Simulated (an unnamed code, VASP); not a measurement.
# Sr2YReO6 at 2 levels of theory: results, times and hardware

The system is a crystal of composition Sr2YReO6. A relaxation of cell and atoms at the r²SCAN level (10 atoms, 6×6×6 k mesh) finished in 78 s in the unnamed code, on 2 threads of an Arm Neoverse V2, building on an earlier run.

Starting cell: 10 atoms, space group Fm-3m, edges of 5.764 Å, angles of 60°, 13.54 Å³ per atom. Relaxation of cell and atoms, computed with the unnamed code. Further output: DOS, Bader charges, populations and fields on a grid. Settings: plane waves to 500 eV with PAW; a 6×6×6 k mesh; no spin polarisation; started from an earlier run. r²SCAN took 78 s on 2 threads of an Arm Neoverse V2. Result: relaxed volume 14.03 Å³/atom, no gap.

Another cell: 10 atoms, space group Fm-3m, edges of 5.796 Å, angles of 60°, 13.77 Å³ per atom. Single point, computed with VASP 6.6.1. Settings: plane waves to 600 eV with PAW (O, Re, Sr_sv, Y_sv); a 5×5×5 k mesh; no spin polarisation; PBEsol. Result: no gap, pressure 0.3 GPa.

The r²SCAN run was launched with `dft run input.yaml --threads 2 --pin off --max-ram 2560MiB --backend cpu --events-out ev --progress --plain --runs-dir out`.

Times are wall-clock times, each measured once on a shared host, where other jobs can slow it. The unnamed code was a development build of December 2026, and later builds may differ in speed. Results belong to these settings; their convergence is not shown here.
